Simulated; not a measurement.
# What PBE and r²SCAN cost for ScPd2Sn

The system is a crystal of composition ScPd2Sn. A relaxation of cell and atoms at the r²SCAN level (4 atoms, 12×12×12 k mesh) finished in 25 s, on 1 thread of an AMD EPYC 9R45 (Zen 5). Every run below took under a minute.

Starting cell: 4 atoms, space group Fm-3m, edges of 4.631 Å, angles of 60°, 17.56 Å³ per atom. Relaxations of cell and atoms, run with an electronic-structure code. Settings: a 12×12×12 k mesh; no spin polarisation.

| Method | Basis | Relaxed volume (Å³/atom) | Gap (eV) | Wall time | Hardware |
| --- | --- | --- | --- | --- | --- |
| PBE | PAW, 420 eV | 17.89 | none | 47 s | 1 thread, Arm Neoverse V2 |
| r²SCAN | PAW, 500 eV | 17.48 | none | 25 s | 1 thread, AMD EPYC 9R45 (Zen 5) |

No ratio is drawn from the two times, since the runs differ in hardware and settings.

The r²SCAN run was launched with `dft run input.yaml --threads 1 --pin off --max-ram 2560MiB --backend cpu --events-out ev --progress --plain --runs-dir out`.

Each time is the wall time of a single run on a shared host, where other jobs can slow it. The program was a development build of December 2026, and later builds may differ in speed. The results hold for the settings shown, and need not be converged.
